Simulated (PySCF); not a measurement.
C8H15NO6 at 3 levels of theory: results, times and hardware

C8H15NO6 (SMILES CC(=O)NC1C(O)OC(CO)C(O)C1O) has 30 atoms, and is taken here as neutral and with spin multiplicity 1. An NMR calculation at the B3LYP/pcSseg-1 level (330 basis functions) took 5.1 min in PySCF, on 1 thread of an Intel Xeon Platinum 8259CL (Cascade Lake). Every run below took under ten minutes.

Neighbour distances include: C–O 1.22 to 1.43 Å, C–N 1.35 to 1.44 Å, C–C 1.51 to 1.54 Å, O–H 0.96 to 0.97 Å. NMR calculations, run with PySCF 2.14.0 (with in-house routines). Settings: pcSseg-1 (330 functions); density fitting. Each one ran with 1 thread of an Intel Xeon Platinum 8259CL (Cascade Lake).

Method  Mean C shielding (ppm)  Mean H shielding (ppm)  HOMO–LUMO gap (eV)  Wall time
PBE     98.2                    28.32                   5.04                7.6 min
B3LYP   97.5                    28.53                   7.15                5.1 min
PBE0    104.4                   28.43                   7.64                4.4 min

No ratio to PBE is drawn for B3LYP or PBE0, because of possibly different loads on the hosts. A busy host probably lengthened the runs of PBE, B3LYP and PBE0.

Each time is the wall time of a single run on a shared host, where other jobs can slow it. Results belong to these settings; their convergence is not shown here.
